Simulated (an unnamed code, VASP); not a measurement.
# The cost of calculations on Sr2TeSe

The system is a crystal of composition Sr2TeSe. A run at the G₀W₀@PBE level (4 atoms, 4×4×4 k mesh) needed 14 min in the unnamed code, on 2 threads of an Arm Neoverse V2.

Cell: 4 atoms, space group R-3m, edges of 7.965 Å, angles of 33.4°, 34.16 Å³ per atom. Single points, computed with the unnamed code. Settings: no spin polarisation.

| Method | Basis | k mesh | Gap (eV) | Pressure (GPa) | Largest force (eV/Å) | Wall time | Hardware | Notes |
| --- | --- | --- | --- | --- | --- | --- | --- | --- |
| PBE | PAW, 420 eV | 6×6×6 | 1.81 | 0.3 | 0.002 | 6.3 s | 2 threads, Arm Neoverse V1 | also forces, stress and bands on a path |
| r²SCAN | PAW, 500 eV | 4×4×4 | 2.20 | 0.0 | 0.003 | 3.7 s | 4 threads, Intel Xeon Platinum 8175M (Skylake) | also forces and stress |
| HSE06 | PAW, 420 eV | 4×4×4 | 2.56 | −0.1 | 0.015 | 78 s | 4 threads, Arm Neoverse V2 | also forces, stress and bands on a path |
| G₀W₀@PBE | PAW, 420 eV | 4×4×4 | 3.01 | – | – | 14 min | 2 threads, Arm Neoverse V2 | 514 empty bands; screening to 140 eV; contour deformation |

No ratio to PBE is drawn for r²SCAN, HSE06 or G₀W₀@PBE, since the runs differ in hardware and settings. The 3.01 eV of G₀W₀@PBE is a quasiparticle gap; its starting point has 1.80 eV.

The cell is the same as above. Single points, computed with VASP 6.6.1. Settings: a 4×4×4 k mesh; no spin polarisation. Each one ran with 1 MPI rank on an AMD EPYC (Zen 5).

| Method | Basis | Gap (eV) | Pressure (GPa) | Largest force (eV/Å) | Notes |
| --- | --- | --- | --- | --- | --- |
| PBE | PAW (Se, Sr_sv, Te), 500 eV | 1.78 | 0.4 | 0.007 | also forces and stress |
| r²SCAN | PAW (Se, Sr_sv, Te), 550 eV | 2.23 | 0.1 | 0.066 | also forces and stress |
| HSE06 | PAW (Se, Sr_sv, Te), 400 eV | 2.56 | −0.1 | 0.019 | also forces and stress |
| G₀W₀@PBE | PAW (Se_GW, Sr_sv_GW, Te_GW), 500 eV | 2.83 | – | – | 238 bands; screening to 80 eV; PRECFOCK = Fast |

The 2.83 eV of G₀W₀@PBE is a quasiparticle gap; its starting point has 1.80 eV.

The G₀W₀@PBE (unnamed code) run was launched with `dft run input.yaml --threads 2 --pin off --max-ram 3686MiB --backend cpu --events-out ev --progress --plain --runs-dir out`.

Each time is the wall time of a single run on a shared host, where other jobs can slow it. The unnamed code was a development build of December 2026, and later builds may differ in speed. Gaps are read on the k mesh, which can miss the band edges. Results belong to these settings; their convergence is not shown here.
